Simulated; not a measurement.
# Timings for C2H2FK: r²SCAN, CCSD(T) and more

C2H2FK has 6 atoms, and is taken here as neutral and with spin multiplicity 1. A run at the CCSD(T)/def2-TZVPP level (154 basis functions) took 2.4 min, on 1 thread of an AMD EPYC (Zen 3). Every run below took under five minutes.

Neighbour distances include: K–F 2.48 Å, K–C 2.61 to 2.96 Å, C–F 1.48 Å, C–C 1.31 Å. Single points, run with an electronic-structure code. Each run used 1 thread of an AMD EPYC (Zen 3).

| Method | Basis | Energy (hartree) | Correlation energy (hartree) | HOMO–LUMO gap (eV) | Dipole (D) | Wall time | Notes |
| --- | --- | --- | --- | --- | --- | --- | --- |
| PBE0 | def2-TZVPD (168 functions) | −776.84812 | – | 4.17 | 6.62 | 19 s | also forces |
| CCSD(T) | def2-TZVPP (154 functions) | −776.30642 | −0.79497 | – | – | 2.4 min | 8 frozen orbitals |

No cost ratio is given, since the runs differ in settings.

Another geometry was used too. Neighbour distances include: K–F 3.05 Å, K–C 2.60 to 3.22 Å, C–F 1.40 Å, C–C 1.31 Å. Single point, run with an electronic-structure code. Settings: def2-SVP (76 functions); no search from other starts. r²SCAN-D4 took 5.4 s on 1 thread of an AMD EPYC (Zen 3). Result: energy −776.79137 hartree.

The CCSD(T)/def2-TZVPP run was launched with `dft run input.yaml --threads 1 --pin off --max-ram 2610MiB --events-out events.jsonl --progress --plain --runs-dir runs`.

Times are wall-clock times, each measured once on a host shared with other jobs, which makes it rough. The times of the program are those of a development build of December 2026. Unless noted, its times include a search for a lower state from other starts. The results hold for the settings shown, and need not be converged.
